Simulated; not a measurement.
# The cost of calculations on Mo27H2S

The system is a slab of composition Mo27H2S. A run at the r²SCAN+rVV10 level (30 atoms, 3×3×1 k mesh) took 2.8 min, on 8 threads of an Intel Xeon Platinum 8175M (Skylake). Every run below took under five minutes.

Cell: 30 atoms, edges of 9.450, 8.184 and 20.955 Å, angles of 90°, 90° and 54.7°. Single points with forces, run with an electronic-structure code. Settings: a 3×3×1 k mesh; no spin polarisation. Each run used 8 threads of an Intel Xeon Platinum 8175M (Skylake).
- RPBE (plane waves to 420 eV with PAW): 26 s; no gap, largest force 0.774 eV/Å
- revPBE-D3(BJ) (plane waves to 420 eV with PAW): 29 s; no gap, largest force 0.753 eV/Å
- r²SCAN+rVV10 (plane waves to 500 eV with PAW): 2.8 min; no gap, largest force 0.819 eV/Å

No ratio to RPBE is drawn for r²SCAN+rVV10, since the runs differ in settings. The forces show that the atoms are well away from equilibrium.

The r²SCAN+rVV10 run was launched with `dft run input.yaml --threads 8 --pin off --max-ram 15360MiB --backend cpu --events-out ev --progress --plain --runs-dir out`.

Times are wall-clock times, each measured once on a shared host, where other jobs can slow it. The program was a development build of December 2026, and later builds may differ in speed. Results belong to these settings; their convergence is not shown here.
